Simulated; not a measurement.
# BSiH3F: results and run times by method

BSiH3F has 6 atoms, and is taken here as neutral and with spin multiplicity 2. A run at the CCSD(T)/def2-TZVPP level (146 basis functions) needed 45 s, on 2 threads of an Arm Neoverse V2. Every run below took under a minute.

Neighbour distances: Si–F 1.59 Å, B–Si 1.90 Å, Si–H 1.48 Å, B–H 1.19 to 1.20 Å. Single points, computed with an electronic-structure code. Settings: def2-TZVPP (146 functions); unrestricted. Each one ran with 2 threads of an Arm Neoverse V2.

| Method | Energy (hartree) | Correlation energy (hartree) | Wall time | Notes |
| --- | --- | --- | --- | --- |
| PBE-D4 | −415.74755 | – | 1.9 s |  |
| r²SCAN-D4 | −415.95244 | – | 4.7 s |  |
| B3LYP-D4 | −416.07237 | – | 2.5 s |  |
| PBE0-D4 | −415.78223 | – | 2.5 s |  |
| ωB97M-V | −415.96802 | – | 9.0 s |  |
| CCSD(T) | −415.36460 | −0.50287 | 45 s | 7 frozen orbitals |

No ratio to PBE-D4 is drawn for the higher levels, because of different settings or searches for a lower state.

The CCSD(T) run was launched with `dft run in.yaml --threads 2 --pin off --events-out ev --progress --plain --max-ram 4352MiB`.

Each time is the wall time of a single run on a shared host, where other jobs can slow it. The times of the program are those of a development build of December 2026. Unless noted, its times include a search for a lower state from other starts. The results hold for the settings shown, and need not be converged.
